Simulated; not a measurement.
# NiO at 3 levels of theory: results, times and hardware

The system is a crystal of composition NiO. A run at the HSE06 level (4 atoms, 6×6×4 k mesh) took 78 s, on 2 threads of an Arm Neoverse V1. Every run below took under five minutes.

Cell: 4 atoms, space group P6_3/mmc, edges of 2.913, 2.913 and 5.055 Å, angles of 90°, 90° and 120°, 9.29 Å³ per atom. Single points with forces, stress, populations and fields on a grid, computed with an electronic-structure code. Settings: spin-polarised. Each one ran with 2 threads of an Arm Neoverse V1.

| Method | Basis | k mesh | Gap (eV) | Pressure (GPa) | Wall time | Notes |
| --- | --- | --- | --- | --- | --- | --- |
| PBE | PAW, 420 eV | 12×12×8 | 0.76 | 0.0 | 51 s | started from an earlier run; also bands on a path, DOS and Bader charges |
| r²SCAN | PAW, 500 eV | 12×12×8 | 2.22 | −4.3 | 46 s |  |
| HSE06 | PAW, 420 eV | 6×6×4 | 4.29 | −2.4 | 78 s |  |

No ratio to PBE is drawn for r²SCAN or HSE06, since the runs differ in settings.

The HSE06 run was launched with `dft run input.yaml --threads 2 --pin off --max-ram 2662MiB --backend cpu --events-out ev --progress --plain --runs-dir out`.

Each time is the wall time of a single run on a host shared with other jobs, which makes it rough. The program was a development build of December 2026, and later builds may differ in speed. With spin, its times can include a search for a lower state. Gaps are read on the k mesh, which can miss the band edges. Results belong to these settings; their convergence is not shown here.
